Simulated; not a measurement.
# CH7AlSSi at 2 levels of theory: results, times and hardware

CH7AlSSi has 11 atoms, and is taken here as neutral and with spin multiplicity 1. A run at the r²SCAN-D4/def2-SVP level (103 basis functions) needed 2.5 s, on 2 threads of an Arm Neoverse V1. Every run below took under ten seconds.

Neighbour distances include: Al–Si 2.41 Å, Si–C 1.94 Å, S–H 1.33 Å, Al–H 1.58 to 1.61 Å. No bond of normal length joins CH5AlSi and H2S, which come within 2.01 Å. Single points, run with an electronic-structure code. Each run used 2 threads of an Arm Neoverse V1.
- r²SCAN-D4 (def2-SVP, 103 functions; no search from other starts): 2.5 s; energy −971.91139 hartree
- HF (STO-3G, 39 functions): 0.16 s; energy −959.14616 hartree

No ratio is drawn from the two times, since the runs differ in settings.

The r²SCAN-D4/def2-SVP run was launched with `dft run input.yaml --threads 2 --pin off --max-ram 4350MiB --events-out events.jsonl --progress --plain --runs-dir runs`.

Each time is the wall time of a single run on a shared host, where other jobs can slow it. The times of the program are those of a development build of December 2026. Unless noted, its times include a search for a lower state from other starts. Results belong to these settings; their convergence is not shown here.
